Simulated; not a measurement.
# What HF and r²SCAN cost for AlSn2H4O

AlSn2H4O has 8 atoms, and is taken here with a charge of +1 and with spin multiplicity 1. A run at the r²SCAN-D4/def2-SVP level (104 basis functions) finished in 3.6 s, on 2 threads of an Arm Neoverse V1. Every run below took under ten seconds.

Neighbour distances: Sn–O 2.06 Å, Al–O 1.71 Å, Sn–H 2.02 Å, Al–H 1.53 to 1.55 Å. No bond of normal length joins AlSnH2O, SnH and H, which come within 2.34 Å. Single points, run with an electronic-structure code. Each one ran with 2 threads of an Arm Neoverse V1.

| Method | Basis | Energy (hartree) | Wall time | Notes |
| --- | --- | --- | --- | --- |
| r²SCAN-D4 | def2-SVP (104 functions) | −748.33174 | 3.6 s | no search from other starts; core potential |
| HF | STO-3G (72 functions) | −12241.45791 | 3.3 s |  |

No ratio is drawn from the two times, since the runs differ in settings.

The r²SCAN-D4/def2-SVP run was launched with `dft run input.yaml --threads 2 --pin off --max-ram 4350MiB --events-out events.jsonl --progress --plain --runs-dir runs`.

Times are wall-clock times, each measured once on a shared host, where other jobs can slow it. The times of the program are those of a development build of December 2026. Unless noted, its times include a search for a lower state from other starts. Results belong to these settings; their convergence is not shown here.
